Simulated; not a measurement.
# LiPH3 at 6 levels of theory: results, times and hardware

LiPH3 (SMILES P.[Li+]) has 5 atoms, and is taken here with a charge of +1 and with spin multiplicity 1. A run at the CCSD(T)/def2-TZVPPD level (121 basis functions) finished in 1.8 s, on 2 threads of an Intel Xeon Platinum 8559C (Emerald Rapids).

Neighbour distances: P–H 1.41 Å. No bond of normal length joins Li and PH3, which come within 3.09 Å. Single points, run with an electronic-structure code. Settings: def2-TZVPPD (121 functions). Each one ran with 2 threads of an Intel Xeon Platinum 8559C (Emerald Rapids).
- PBE-D4: 0.70 s; energy −350.27434 hartree
- r²SCAN-D4: 1.1 s; energy −350.43248 hartree
- B3LYP-D4: 0.90 s; energy −350.49934 hartree
- PBE0-D4: 0.65 s; energy −350.31313 hartree, HOMO–LUMO gap 6.88 eV
- ωB97M-V: 2.2 s; energy −350.42211 hartree
- CCSD(T) (5 frozen orbitals): 1.8 s; energy −349.99060 hartree, correlation energy −0.23693 hartree

On like hardware and at like settings, ωB97M-V took about 1.9 times as long as r²SCAN-D4, and CCSD(T) about 1.5 times. No ratio to r²SCAN-D4 is drawn for B3LYP-D4 or PBE0-D4, because of a very short run.

The CCSD(T) run was launched with `dft run in.yaml --threads 2 --pin off --events-out ev --progress --plain --max-ram 5222MiB`.

Times are wall-clock times, each measured once on a shared host, where other jobs can slow it. The program was a development build of December 2026, and later builds may differ in speed. Unless noted, its times include a search for a lower state from other starts. The results hold for the settings shown, and need not be converged.
